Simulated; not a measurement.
C5H5AlCl3N at 3 levels of theory: results, times and hardware

C5H5AlCl3N has 15 atoms, and is taken here with a charge of +1 and with spin multiplicity 2. A run at the PBE0-D4/def2-TZVP level (364 basis functions) took 9.5 s, on one NVIDIA H100 GPU and 2 threads of an AMD EPYC 7R13 (Zen 3). Every run below took under a minute.

Neighbour distances include: Al–Cl 2.13 to 2.14 Å, Al–N 2.01 Å, C–N 1.35 Å, C–C 1.40 Å. Single points, run with an electronic-structure code. Settings: def2-TZVP (364 functions); unrestricted; no search from other starts. Each one ran with one NVIDIA H100 GPU and 2 threads of an AMD EPYC 7R13 (Zen 3).

Method      Energy (hartree)  Wall time  Notes
PBE-D4      −1870.38118       9.0 s      started from an earlier run
PBE0-D4     −1870.51095       9.5 s
r²SCAN0-D4  −1871.05922       16 s       started from an earlier run

No ratio to PBE-D4 is drawn for PBE0-D4 or r²SCAN0-D4, because of different settings or a start from an earlier run.

The PBE0-D4 run was launched with:
    dft run in.yaml --threads 2 --pin off --events-out ev --progress --plain --max-ram 32768MiB --backend cuda --devices 0, --max-vram 18GiB

Times are wall-clock times, each measured once on a shared host, where other jobs can slow it. Other jobs may have used the GPU too. The times of the program are those of a development build of December 2026. Results belong to these settings; their convergence is not shown here.
